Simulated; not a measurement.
# Timings for BH4O2F: PBE, CCSD(T) and more

BH4O2F has 8 atoms, and is taken here as neutral and with spin multiplicity 1. A run at the CCSD(T)/def2-TZVPP level (180 basis functions) took 59 s, on 2 threads of an Arm Neoverse V1. Every run below took under five minutes.

Neighbour distances: B–O 1.35 Å, F–H 0.93 Å, O–H 0.96 Å, B–H 1.21 Å. No bond of normal length joins BH3O2 and HF, which come within 1.68 Å. Single points, computed with an electronic-structure code. Each run used 2 threads of an Arm Neoverse V1.

| Method | Basis | Energy (hartree) | Correlation energy (hartree) | HOMO–LUMO gap (eV) | Wall time | Notes |
| --- | --- | --- | --- | --- | --- | --- |
| LDA | def2-TZVPP (180 functions) | −275.75576 | – | – | 0.95 s |  |
| PBE-D4 | def2-TZVPP (180 functions) | −277.47766 | – | – | 1.6 s |  |
| B97M-V | def2-TZVPP (180 functions) | −277.69884 | – | – | 6.5 s |  |
| r²SCAN-D4 | def2-TZVPP (180 functions) | −277.64082 | – | – | 2.8 s |  |
| HF | STO-3G (24 functions) | −272.45210 | – | – | 0.10 s |  |
| B3LYP-D4 | def2-TZVPP (180 functions) | −277.79116 | – | – | 2.2 s |  |
| PBE0-D4 | def2-TZVPP (180 functions) | −277.48322 | – | 9.86 | 2.0 s |  |
| ωB97M-V | def2-TZVPP (180 functions) | −277.68692 | – | – | 6.5 s |  |
| PBE-QIDH | def2-TZVPP (180 functions) | −277.44910 | – | – | 3.8 s | 4 frozen orbitals |
| MP2 | def2-QZVPP (348 functions) | −277.35056 | −0.92982 | – | 13 s | 4 frozen orbitals |
| RPA@PBE | def2-TZVPP (180 functions) | −277.68269 | −1.31889 | – | 3.8 s | 4 frozen orbitals |
| CCSD(T) | def2-TZVPP (180 functions) | −277.30652 | −0.89932 | – | 59 s | 4 frozen orbitals |

On like hardware and at like settings, PBE-QIDH/def2-TZVPP took about 2.5 times as long as PBE-D4/def2-TZVPP, RPA@PBE/def2-TZVPP about 2.5 times and CCSD(T)/def2-TZVPP about 38 times. No ratio to PBE-D4/def2-TZVPP is drawn for MP2/def2-QZVPP, since the runs differ in settings.

The CCSD(T)/def2-TZVPP run was launched with `dft run in.yaml --threads 2 --pin off --events-out ev --progress --plain --max-ram 4352MiB`.

Each time is the wall time of a single run on a host shared with other jobs, which makes it rough. The times of the program are those of a development build of December 2026. Unless noted, its times include a search for a lower state from other starts. The results hold for the settings shown, and need not be converged.
